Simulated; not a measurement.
# GaAl5 at 2 levels of theory: results, times and hardware

The system is a crystal of composition GaAl5. A run at the r²SCAN level (6 atoms, 10×10×4 k mesh) took 21 s, on 1 thread of an Arm Neoverse V2. Every run below took under a minute.

Cell: 6 atoms, space group P4/mmm, edges of 2.842, 2.842 and 12.476 Å, angles of 90°, 16.79 Å³ per atom. Single points with forces and stress, run with an electronic-structure code. Settings: a 10×10×4 k mesh; no spin polarisation. Each one ran with 1 thread of an Arm Neoverse V2.

| Method | Basis | Gap (eV) | Pressure (GPa) | Largest force (eV/Å) | Wall time | Notes |
| --- | --- | --- | --- | --- | --- | --- |
| PBE | PAW, 420 eV | none | 0.0 | 0.000 | 52 s | also bands on a path, DOS, Bader charges, populations and fields on a grid |
| r²SCAN | PAW, 500 eV | none | −3.2 | 0.017 | 21 s |  |

No cost ratio is given, since the runs differ in settings.

The r²SCAN run was launched with `dft run input.yaml --threads 1 --pin off --max-ram 2560MiB --backend cpu --events-out ev --progress --plain --runs-dir out`.

Each time is the wall time of a single run on a shared host, where other jobs can slow it. The program was a development build of December 2026, and later builds may differ in speed. Results belong to these settings; their convergence is not shown here.
